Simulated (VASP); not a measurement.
# How long does r²SCAN take for RhAgF4?

The system is a crystal of composition RhAgF4. A run at the r²SCAN level (6 atoms, 8×8×8 k mesh) finished in 38 min in VASP, with 1 MPI rank on an AMD EPYC (Zen 5).

Cell: 6 atoms, space group I4/mmm, edges of 5.191 Å, angles of 109.2°, 109.2° and 110°, 17.95 Å³ per atom. Single points with forces, stress and populations, run with VASP 6.6.1. Settings: an 8×8×8 k mesh; spin-polarised. Each one ran with 1 MPI rank on an AMD EPYC (Zen 5).
- PBE (plane waves to 600 eV with PAW (Ag, F, Rh_pv); also fields on a grid): 8.2 min; no gap, pressure −0.2 GPa, largest force 0.068 eV/Å, net moment 1.99 μB
- r²SCAN (plane waves to 660 eV with PAW (Ag, F, Rh_pv)): 38 min; no gap, pressure −2.9 GPa, largest force 0.096 eV/Å, net moment 2.00 μB

No ratio is drawn from the two times, since the runs differ in settings. The time of r²SCAN includes a first step with PBE, which took 10 min.

Each step of the r²SCAN run was launched with `mpirun -np 1 vasp_std > vasp.out`.

Each time is the wall time of a single run on a shared host, where other jobs can slow it. The results hold for the settings shown, and need not be converged.
